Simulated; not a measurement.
The cost of calculations on TlF2

TlF2 has 3 atoms, and is taken here with a charge of −1 and with spin multiplicity 5, which need not be its ground state. A run at the CCSD(T)/def2-TZVPPD level (136 basis functions) took 21 s, on 4 threads of an Arm Neoverse V1, building on an earlier run.

Neighbour distances: Tl–F 2.13 Å. No bond of normal length joins TlF and F, which come within 3.46 Å. Single points, computed with an electronic-structure code. Settings: unrestricted; no search from other starts; core potential; started from an earlier run. Each one ran with 4 threads of an Arm Neoverse V1.

Method     Basis                        Energy (hartree)  Correlation energy (hartree)  Wall time  Notes
LDA        def2-TZVPD (136 functions)   −370.55977        –                             2.1 s
PBE-D4     def2-TZVPD (136 functions)   −371.94394        –                             4.9 s
r²SCAN-D4  def2-TZVPD (136 functions)   −372.09454        –                             19 s
HF         def2-TZVPD (136 functions)   −370.33455        –                             3.1 s
BHLYP-D4   def2-TZVPD (136 functions)   −371.89738        –                             9.5 s
HSE06-D4   def2-TZVPD (136 functions)   −371.89108        –                             7.5 s
PBE0-D4    def2-TZVPD (136 functions)   −371.89977        –                             8.0 s
MP2        def2-TZVPD (136 functions)   −371.12204        −0.78748                      1.9 s      6 frozen orbitals
RPA@PBE    def2-TZVPD (136 functions)   −371.47558        −1.27980                      4.6 s      6 frozen orbitals
CCSD(T)    def2-TZVPPD (136 functions)  −371.13744        −0.80288                      21 s       6 frozen orbitals

No ratio to PBE-D4/def2-TZVPD is drawn for the higher levels, because of different settings or a start from an earlier run. The highest filled level lies above zero in at least one run, where the extra charge is then held only by the finite basis.

The CCSD(T)/def2-TZVPPD run was launched with:
    dft run in.yaml --threads 4 --pin off --events-out ev --progress --plain --max-ram 3916MiB

Each time is the wall time of a single run on a host shared with other jobs, which makes it rough. The times of the program are those of a development build of December 2026. The results hold for the settings shown, and need not be converged.
